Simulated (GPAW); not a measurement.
# Ir5 at 2 levels of theory: results, times and hardware

The system is a slab of composition Ir5. A run at the r²SCAN level (5 atoms, 11×11×1 k mesh) took 4.7 min in GPAW, on 1 thread of an Arm Neoverse V1. Every run below took under five minutes.

Cell: 5 atoms, edges of 2.715, 2.715 and 23.867 Å, angles of 90°, 90° and 120°. Single points with forces, run with GPAW 26.7.0. Settings: plane waves to 450 eV with PAW; an 11×11×1 k mesh; no spin polarisation. Hardware for each run: 1 thread of an Arm Neoverse V1.

| Method | Gap (eV) | Largest force (eV/Å) | Wall time |
| --- | --- | --- | --- |
| PBE | none | 0.289 | 92 s |
| r²SCAN | none | 0.339 | 4.7 min |

With matching settings and hardware, r²SCAN took about 3.0 times as long as PBE.

The r²SCAN run was launched with `OMP_NUM_THREADS=1 python run.py`.

Each time is the wall time of a single run on a shared host, where other jobs can slow it. Results belong to these settings; their convergence is not shown here.
